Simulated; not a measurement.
# C3H11BGeO: results and run times by method

C3H11BGeO (SMILES [BH3-][O+]1CC[CH2][GeH2]1) has 17 atoms, and is taken here as neutral and with spin multiplicity 1. A run at the CCSD(T)/def2-SVP level (157 basis functions) finished in 61 s, on 4 threads of an Arm Neoverse V1.

Neighbour distances include: Ge–O 1.86 Å, Ge–C 1.97 Å, C–O 1.44 Å, B–O 1.62 Å. Single points, computed with an electronic-structure code. Each one ran with 4 threads of an Arm Neoverse V1.

| Method | Basis | Energy (hartree) | Correlation energy (hartree) | Wall time | Notes |
| --- | --- | --- | --- | --- | --- |
| MP2 | def2-TZVPP (357 functions) | −2296.13977 | −1.14307 | 17 s | 14 frozen orbitals |
| CCSD(T) | def2-SVP (157 functions) | −2295.52551 | −1.04114 | 61 s | 14 frozen orbitals |

No ratio is drawn from the two times, since the runs differ in settings.

Another geometry was used too. Neighbour distances include: Ge–O 1.82 Å, Ge–C 1.99 Å, C–O 1.41 Å, B–O 1.62 Å. Single point, computed with an electronic-structure code. Settings: def2-SVP (157 functions); no search from other starts. r²SCAN-D4 took 2.7 s on 4 threads of an Arm Neoverse V1. Result: energy −2297.44157 hartree.

The CCSD(T)/def2-SVP run was launched with `dft run input.yaml --threads 4 --pin off --max-ram 7830MiB --events-out events.jsonl --progress --plain --runs-dir runs`.

Times are wall-clock times, each measured once on a shared host, where other jobs can slow it. The program was a development build of December 2026, and later builds may differ in speed. Unless noted, its times include a search for a lower state from other starts. The results hold for the settings shown, and need not be converged.
